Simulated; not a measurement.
# What HF and r²SCAN cost for GaSiNH5F3

GaSiNH5F3 (SMILES F[SiH2][NH2+][GaH-]([F])[F]) has 11 atoms, and is taken here as neutral and with spin multiplicity 1. A run at the r²SCAN-D4/def2-SVP level (131 basis functions) needed 5.4 s, on 2 threads of an Arm Neoverse N1. Every run below took under ten seconds.

Neighbour distances include: Ga–F 1.75 Å, Ga–N 2.15 Å, Si–F 1.62 Å, Si–N 1.79 Å. Single points, computed with an electronic-structure code. Each one ran with 2 threads of an Arm Neoverse N1.

| Method | Basis | Energy (hartree) | HOMO–LUMO gap (eV) | Wall time | Notes |
| --- | --- | --- | --- | --- | --- |
| r²SCAN-D4 | def2-SVP (131 functions) | −2571.02176 | 7.13 | 5.4 s | no search from other starts |
| HF | STO-3G (52 functions) | −2537.32641 | – | 0.60 s |  |

No cost ratio is given, since the runs differ in settings.

The r²SCAN-D4/def2-SVP run was launched with `dft run input.yaml --threads 2 --pin off --max-ram 6090MiB --events-out events.jsonl --progress --plain --runs-dir runs`.

Times are wall-clock times, each measured once on a host shared with other jobs, which makes it rough. The program was a development build of December 2026, and later builds may differ in speed. Unless noted, its times include a search for a lower state from other starts. Results belong to these settings; their convergence is not shown here.
